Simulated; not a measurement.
# Timings for SnN2H3Cl: r²SCAN, CCSD(T) and more

SnN2H3Cl (SMILES [Cl][Sn-]1[NH][NH2+]1) has 7 atoms, and is taken here as neutral and with spin multiplicity 1. A run at the CCSD(T)/def2-SVP level (87 basis functions) took 25 s, on 1 thread of an AMD EPYC (Zen 3). Every run below took under a minute.

Neighbour distances: Sn–Cl 2.45 Å, Sn–N 2.16 to 2.32 Å, N–N 1.45 Å, N–H 1.02 Å. Single points, run with an electronic-structure code. Settings: core potential. Hardware for each run: 1 thread of an AMD EPYC (Zen 3).
- PBE0 (def2-TZVPD, 203 functions; also forces): 27 s; energy −785.63496 hartree, HOMO–LUMO gap 5.04 eV, dipole 2.79 D
- MP2 (def2-TZVPP, 196 functions; 11 frozen orbitals): 20 s; energy −784.50713 hartree, correlation energy −0.92963 hartree
- CCSD(T) (def2-SVP, 87 functions; 11 frozen orbitals): 25 s; energy −783.89798 hartree, correlation energy −0.62359 hartree

No ratio to PBE0/def2-TZVPD is drawn for MP2/def2-TZVPP or CCSD(T)/def2-SVP, since the runs differ in settings.

Another geometry was used too. Neighbour distances: Sn–Cl 2.39 Å, Sn–N 2.14 to 2.48 Å, N–N 1.46 Å, N–H 1.01 to 1.02 Å. Single point, computed with an electronic-structure code. Settings: def2-SVP (87 functions); no search from other starts; core potential. r²SCAN-D4 took 5.1 s on 1 thread of an AMD EPYC (Zen 3). Result: energy −785.58989 hartree, HOMO–LUMO gap 3.12 eV.

The CCSD(T)/def2-SVP run was launched with `dft run input.yaml --threads 1 --pin off --max-ram 2610MiB --events-out events.jsonl --progress --plain --runs-dir runs`.

Times are wall-clock times, each measured once on a shared host, where other jobs can slow it. The program was a development build of December 2026, and later builds may differ in speed. Unless noted, its times include a search for a lower state from other starts. Results belong to these settings; their convergence is not shown here.
